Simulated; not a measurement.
# Timings for C4H12BN: r²SCAN and PBE0

C4H12BN (SMILES CCCB(C)N) has 18 atoms, and is taken here as neutral and with spin multiplicity 3, which need not be its ground state. A run at the PBE0/def2-SVPD level (216 basis functions) finished in 26 s, on 4 threads of an Arm Neoverse V1. Every run below took under a minute.

Neighbour distances include: C–C 1.52 to 1.53 Å, B–N 1.40 Å, B–C 1.58 to 1.59 Å, N–H 1.01 Å. Single point, run with an electronic-structure code. Settings: def2-SVPD (216 functions); unrestricted. PBE0 took 26 s on 4 threads of an Arm Neoverse V1. Result: energy −238.62113 hartree.

Another geometry was used too. Neighbour distances include: C–C 1.52 to 1.53 Å, B–N 1.38 Å, B–C 1.59 to 1.60 Å, N–H 1.01 Å. Single point, run with an electronic-structure code. Settings: def2-SVP (144 functions); unrestricted; no search from other starts. r²SCAN-D4 took 4.5 s on 4 threads of an Arm Neoverse V1. Result: energy −238.74905 hartree.

The PBE0/def2-SVPD run was launched with `dft run input.yaml --threads 4 --pin off --max-ram 7830MiB --events-out events.jsonl --progress --plain --runs-dir runs`.

Times are wall-clock times, each measured once on a shared host, where other jobs can slow it. The times of the program are those of a development build of December 2026. Unless noted, its times include a search for a lower state from other starts. Results belong to these settings; their convergence is not shown here.
